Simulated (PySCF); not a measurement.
What B97-D and WP04 cost for CH5F3S3Si3

CH5F3S3Si3 (SMILES C[SiH]1S[SiH](F)S[Si](F)(F)S1) has 15 atoms, and is taken here as neutral and with spin multiplicity 1. An NMR calculation at the WP04/pcSseg-1 level (237 basis functions) took 45 s in PySCF, on 1 thread of an AMD EPYC 7B13 (Zen 3).

Neighbour distances include: Si–S 2.11 to 2.18 Å, Si–F 1.58 to 1.60 Å, Si–C 1.88 Å, Si–H 1.44 to 1.46 Å. NMR calculations, computed with PySCF 2.14.0 (with in-house routines). Settings: pcSseg-1 (237 functions); density fitting. Each run used 1 thread of an AMD EPYC 7B13 (Zen 3).

Method  Mean C shielding (ppm)  Mean H shielding (ppm)  HOMO–LUMO gap (eV)  Wall time  Notes
B97-D   178.8                   28.78                   5.05                32 s       continuum solvent, acetonitrile
WP04    172.2                   29.26                   6.22                45 s       continuum solvent, chloroform

No ratio is drawn from the two times, since the runs differ in settings.

Times are wall-clock times, each measured once on a shared host, where other jobs can slow it. Results belong to these settings; their convergence is not shown here.
